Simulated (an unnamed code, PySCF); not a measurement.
# C2H8OSSi2 at 6 levels of theory: results, times and hardware

C2H8OSSi2 (SMILES CC(=S)[SiH2]O[SiH3]) has 14 atoms, and is taken here as neutral and with spin multiplicity 1. A run at the CCSD(T)/def2-SVP level (136 basis functions) finished in 19 s in the unnamed code, on 4 threads of an Arm Neoverse V1.

Neighbour distances include: C–S 1.63 Å, Si–O 1.62 Å, Si–C 1.90 Å, C–C 1.48 Å. NMR calculations, computed with PySCF 2.14.0 (with in-house routines). Settings: density fitting.

| Method | Basis | Mean C shielding (ppm) | Mean H shielding (ppm) | HOMO–LUMO gap (eV) | Notes |
| --- | --- | --- | --- | --- | --- |
| KT2 | pcSseg-1 (163 functions) | 8.0 | 26.96 | 1.96 | also field gradients and a triplet excitation |
| CAM-B3LYP | 3-21G (82 functions) | 35.6 | 28.31 | 6.55 |  |
| PBE0 | pcSseg-1 (163 functions) | −6.6 | 27.11 | 3.94 | also field gradients and a triplet excitation |

No ratio to KT2/pcSseg-1 is drawn for CAM-B3LYP/3-21G or PBE0/pcSseg-1, since the runs differ in hardware or settings.

Another geometry was used too. Neighbour distances include: C–S 1.64 Å, Si–O 1.66 Å, Si–C 1.89 Å, C–C 1.49 Å. Single points, computed with the unnamed code. Hardware for each run: 4 threads of an Arm Neoverse V1.

| Method | Basis | Energy (hartree) | Correlation energy (hartree) | Wall time | Notes |
| --- | --- | --- | --- | --- | --- |
| MP2 | def2-TZVPP (331 functions) | −1131.80823 | −0.98422 | 13 s | 18 frozen orbitals |
| CCSD(T) | def2-SVP (136 functions) | −1131.16835 | −0.87840 | 19 s | 18 frozen orbitals |

No cost ratio is given, since the runs differ in settings.

Another geometry was used too. Neighbour distances include: C–S 1.63 Å, Si–O 1.62 to 1.63 Å, Si–C 1.90 Å, C–C 1.48 Å. Single point, run with the unnamed code. Settings: def2-SVP (136 functions); no search from other starts. r²SCAN-D4 took 2.0 s on 4 threads of an Arm Neoverse V1. Result: energy −1132.88368 hartree.

The CCSD(T)/def2-SVP run was launched with `dft run input.yaml --threads 4 --pin off --max-ram 7830MiB --events-out events.jsonl --progress --plain --runs-dir runs`.

Each time is the wall time of a single run on a shared host, where other jobs can slow it. The times of the unnamed code are those of a development build of December 2026. Unless noted, its times include a search for a lower state from other starts. The results hold for the settings shown, and need not be converged.
